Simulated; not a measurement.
# How long does HSE06 take for In36HSe36?

The system is a supercell of composition In36HSe36 with a charge of +1 per cell. A run at the HSE06 level (73 atoms, 1×1×1 shifted k mesh) finished in 72 s, on one NVIDIA H100 GPU and 5 threads of an AMD EPYC 7R13 (Zen 3), building on an earlier run. Every run below took under five minutes.

Cell: 73 atoms, edges of 11.921, 11.921 and 16.895 Å, angles of 76.4°, 76.4° and 60°, 27.41 Å³ per atom. Single points with forces, run with an electronic-structure code. Settings: no spin polarisation. Each run used one NVIDIA H100 GPU and 5 threads of an AMD EPYC 7R13 (Zen 3).

| Method | Basis | k mesh | Gap (eV) | Largest force (eV/Å) | Wall time | Notes |
| --- | --- | --- | --- | --- | --- | --- |
| PBEsol | PAW (an earlier set), 420 eV | 2×2×2 shifted | 1.06 | 0.059 | 42 s | started from an earlier run; also populations and analysis of states |
| r²SCAN | PAW (an earlier set), 500 eV | 2×2×2 shifted | 1.40 | 0.477 | 22 s |  |
| HSE06 | PAW (an earlier set), 420 eV | 1×1×1 shifted | 1.83 | 0.472 | 72 s | started from an earlier run; also populations and analysis of states |

No ratio to PBEsol is drawn for r²SCAN or HSE06, since the runs differ in settings.

Each time is the wall time of a single run on a host shared with other jobs, which makes it rough. Other jobs may have used the GPU too. The times of the program are those of a development build of December 2026. Gaps lie between the cell's highest filled and lowest empty level on the k mesh. Results belong to these settings; their convergence is not shown here.
